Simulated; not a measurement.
# CH4CuGe at 4 levels of theory: results, times and hardware

CH4CuGe (SMILES [CH3][Ge][CuH-]) has 7 atoms, and is taken here with a charge of −1 and with spin multiplicity 3, which need not be its ground state. A run at the CCSD(T)/def2-SVPD level (124 basis functions) needed 2.9 min, on 2 threads of an Arm Neoverse V1. Every run below took under five minutes.

Neighbour distances: Cu–Ge 2.37 Å, Ge–C 2.05 Å, Cu–H 1.56 Å, C–H 1.10 Å. Single points, run with an electronic-structure code. Settings: unrestricted. Hardware for each run: 2 threads of an Arm Neoverse V1.

| Method | Basis | Energy (hartree) | Correlation energy (hartree) | Wall time | Notes |
| --- | --- | --- | --- | --- | --- |
| PBE0 | def2-TZVPD (175 functions) | −3757.50362 | – | 12 s | also forces |
| MP2 | def2-TZVPPD (226 functions) | −3755.81013 | −1.31265 | 52 s | 15 frozen orbitals |
| CCSD(T) | def2-SVPD (124 functions) | −3754.76917 | −0.80612 | 2.9 min | 15 frozen orbitals |

No ratio to PBE0/def2-TZVPD is drawn for MP2/def2-TZVPPD or CCSD(T)/def2-SVPD, since the runs differ in settings.

Another geometry was used too. Neighbour distances: Cu–Ge 2.46 Å, Ge–C 2.05 Å, Cu–H 1.60 Å, C–H 1.09 Å. Single point, run with an electronic-structure code. Settings: def2-SVPD (124 functions); unrestricted; no search from other starts. r²SCAN-D4 took 7.5 s on 2 threads of an Arm Neoverse V1. Result: energy −3757.47555 hartree.

The CCSD(T)/def2-SVPD run was launched with `dft run input.yaml --threads 2 --pin off --max-ram 4350MiB --events-out events.jsonl --progress --plain --runs-dir runs`.

Times are wall-clock times, each measured once on a shared host, where other jobs can slow it. The times of the program are those of a development build of December 2026. Unless noted, its times include a search for a lower state from other starts. Results belong to these settings; their convergence is not shown here.
